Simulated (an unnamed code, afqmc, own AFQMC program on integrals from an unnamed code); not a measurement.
# CH4Cl2OSeSi: results and run times by method

CH4Cl2OSeSi has 10 atoms, and is taken here as neutral and with spin multiplicity 1. A run at the CCSD(T)/def2-TZVPP level (292 basis functions) finished in 4.2 s in the unnamed code, on one NVIDIA H100 GPU and 1 thread of an AMD EPYC 7R13 (Zen 3).

Neighbour distances include: Si–Se 2.26 Å, Si–Cl 2.04 to 2.06 Å, Si–O 1.64 Å, C–O 1.41 Å. Single points, run with the unnamed code. Each run used one NVIDIA H100 GPU and 1 thread of an AMD EPYC 7R13 (Zen 3).

| Method | Basis | Energy (hartree) | Correlation energy (hartree) | Wall time | Notes |
| --- | --- | --- | --- | --- | --- |
| PBE | def2-TZVP (245 functions) | −3726.42628 | – | 2.7 s | unrestricted |
| r²SCAN | def2-TZVP (245 functions) | −3727.29359 | – | 3.2 s | unrestricted |
| HF | def2-SVP (134 functions) | −3722.24135 | – | 1.8 s | unrestricted |
| B3LYP | def2-TZVP (245 functions) | −3727.52916 | – | 2.7 s | unrestricted |
| PBE0 | def2-TZVP (245 functions) | −3726.61227 | – | 2.9 s | unrestricted |
| ωB97M-V | def2-TZVP (245 functions) | −3727.21090 | – | 5.5 s | unrestricted |
| B2PLYP | def2-TZVP (245 functions) | −3726.56280 | – | 3.7 s | 31 frozen orbitals; unrestricted |
| MP2 | def2-QZVPP (533 functions) | −3724.34210 | −1.15023 | 6.5 s | 31 frozen orbitals |
| CCSD(T) | def2-TZVPP (292 functions) | −3724.26857 | −1.16406 | 4.2 s | 31 frozen orbitals |

No ratio to PBE/def2-TZVP is drawn for the higher levels, because of different settings or searches for a lower state. A busy host probably lengthened these runs.

The geometry is the same as above. Single point, run with afqmc (an in-house AFQMC program). Settings: def2-SVP (134 functions); 38 correlated electrons; integrals made beforehand; AFQMC/CISD (phaseless, with the CISD trial state; statistical error 0.41 millihartree) on one NVIDIA H100 GPU and 2 threads of an AMD EPYC 7R13 (Zen 3). Result: energy −3723.12377 hartree.

A busy host probably lengthened the run of AFQMC/CISD.

The CCSD(T)/def2-TZVPP run was launched with `dft run in.yaml --threads 1 --pin off --events-out ev --progress --plain --max-ram 16896MiB --backend cuda --devices 0, --max-vram 18GiB`.

Each time is the wall time of a single run on a shared host, where other jobs can slow it. Other jobs may have used the GPU too. The times of the unnamed code are those of a development build of December 2026. Unless noted, its times include a search for a lower state from other starts. Results belong to these settings; their convergence is not shown here.
